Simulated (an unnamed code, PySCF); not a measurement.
# C3H4F2O: results and run times by method

C3H4F2O (SMILES C=C(F)OCF) has 10 atoms, and is taken here as neutral and with spin multiplicity 1.

Neighbour distances: C–F 1.34 to 1.35 Å, C–O 1.35 to 1.39 Å, C–C 1.32 Å, C–H 1.07 to 1.10 Å. Single points, computed with the unnamed code. Each run used 2 threads of an Intel Xeon at 2.7 GHz.

| Method | Basis | Energy (hartree) | Wall time | Notes |
| --- | --- | --- | --- | --- |
| r²SCAN-D4 | def2-SVP (104 functions) | −391.10203 | 1.5 s | no search from other starts |
| HF | STO-3G (34 functions) | −384.40913 | 0.29 s |  |

No cost ratio is given, since the runs differ in settings.

Another geometry was used too. Neighbour distances: C–F 1.34 to 1.37 Å, C–O 1.36 to 1.37 Å, C–C 1.32 Å, C–H 1.07 to 1.10 Å. TDDFT calculation with polarisability and fields on a grid, computed with PySCF 2.14.0 (with in-house routines). Settings: def2-SVPD (161 functions); density fitting; PBE0 (6 singlets and 2 triplets). Result: lowest singlet excitation 7.04 eV, HOMO–LUMO gap 7.91 eV.

The r²SCAN-D4/def2-SVP run was launched with `dft run input.yaml --threads 2 --pin off --max-ram 4350MiB --events-out events.jsonl --progress --plain --runs-dir runs`.

Times are wall-clock times, each measured once on a shared host, where other jobs can slow it. The unnamed code was a development build of December 2026, and later builds may differ in speed. Unless noted, its times include a search for a lower state from other starts. The results hold for the settings shown, and need not be converged.
